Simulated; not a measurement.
# C5H7NS: results and run times by method

C5H7NS (SMILES NC1=C(S)CC=C1) has 14 atoms, and is taken here as neutral and with spin multiplicity 1. A run at the CCSD(T)/def2-SVP level (137 basis functions) needed 51 s, on 2 threads of an Arm Neoverse V1. Every run below took under a minute.

Neighbour distances include: C–S 1.76 Å, C–N 1.37 Å, C–C 1.36 to 1.51 Å, S–H 1.37 Å. Single points, computed with an electronic-structure code. Hardware for each run: 2 threads of an Arm Neoverse V1.
- PBE0 (def2-SVPD, 203 functions; also forces): 14 s; energy −646.94556 hartree, HOMO–LUMO gap 4.95 eV, dipole 2.28 D
- MP2 (def2-TZVPP, 326 functions; 11 frozen orbitals): 29 s; energy −646.65112 hartree, correlation energy −1.18966 hartree
- CCSD(T) (def2-SVP, 137 functions; 11 frozen orbitals): 51 s; energy −646.10927 hartree, correlation energy −1.06017 hartree

No ratio to PBE0/def2-SVPD is drawn for MP2/def2-TZVPP or CCSD(T)/def2-SVP, since the runs differ in settings.

Another geometry was used too. Neighbour distances include: C–S 1.76 Å, C–N 1.38 Å, C–C 1.34 to 1.50 Å, S–H 1.33 Å. Single point, run with an electronic-structure code. Settings: def2-SVP (137 functions); no search from other starts. r²SCAN-D4 took 4.2 s on 2 threads of an Arm Neoverse V1. Result: energy −647.17742 hartree, HOMO–LUMO gap 3.16 eV.

The CCSD(T)/def2-SVP run was launched with `dft run input.yaml --threads 2 --pin off --max-ram 5220MiB --events-out events.jsonl --progress --plain --runs-dir runs`.

Times are wall-clock times, each measured once on a host shared with other jobs, which makes it rough. The times of the program are those of a development build of December 2026. Unless noted, its times include a search for a lower state from other starts. The results hold for the settings shown, and need not be converged.
